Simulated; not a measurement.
# Timings for CH9BOSi2: PBE, CCSD(T) and more

CH9BOSi2 (SMILES CB[SiH](O)[SiH3]) has 14 atoms, and is taken here as neutral and with spin multiplicity 1. A run at the CCSD(T)/def2-TZVPP level (303 basis functions) finished in 13 min, on 4 threads of an Arm Neoverse V2.

Neighbour distances include: Si–Si 2.36 Å, Si–O 1.66 Å, B–Si 2.00 Å, B–C 1.55 Å. Single points, run with an electronic-structure code. Each run used 4 threads of an Arm Neoverse V2.

| Method | Basis | Energy (hartree) | Correlation energy (hartree) | HOMO–LUMO gap (eV) | Dipole (D) | Wall time | Notes |
| --- | --- | --- | --- | --- | --- | --- | --- |
| PBE-D4 | def2-TZVPP (303 functions) | −722.18903 | – | 3.09 | 1.66 | 3.0 s | also forces |
| r²SCAN-D4 | def2-TZVPP (303 functions) | −722.53918 | – | 3.61 | 1.71 | 5.5 s | also forces |
| B3LYP-D4 | def2-TZVPP (303 functions) | −722.74719 | – | 4.80 | 1.76 | 6.5 s | also forces |
| PBE0-D4 | def2-TZVPP (303 functions) | −722.26566 | – | 5.16 | – | 3.8 s |  |
| ωB97X-V | def2-TZVPP (303 functions) | −722.53985 | – | 9.54 | – | 10 s |  |
| B2PLYP | def2-TZVPP (303 functions) | −722.30905 | – | – | – | 7.0 s | 13 frozen orbitals |
| MP2 | def2-QZVPP (581 functions) | −721.46992 | −0.82339 | – | – | 29 s | 13 frozen orbitals |
| CCSD(T) | def2-TZVPP (303 functions) | −721.48667 | −0.86495 | – | – | 13 min | 13 frozen orbitals |

At the same numerical settings on the same kind of machine, r²SCAN-D4/def2-TZVPP took about 1.8 times as long as PBE-D4/def2-TZVPP, and B3LYP-D4/def2-TZVPP about 2.2 times. No ratio to PBE-D4/def2-TZVPP is drawn for the other higher levels, since the runs differ in settings.

The CCSD(T)/def2-TZVPP run was launched with `dft run in.yaml --threads 4 --pin off --events-out ev --progress --plain --max-ram 10444MiB`.

Times are wall-clock times, each measured once on a shared host, where other jobs can slow it. The times of the program are those of a development build of December 2026. Unless noted, its times include a search for a lower state from other starts. Results belong to these settings; their convergence is not shown here.
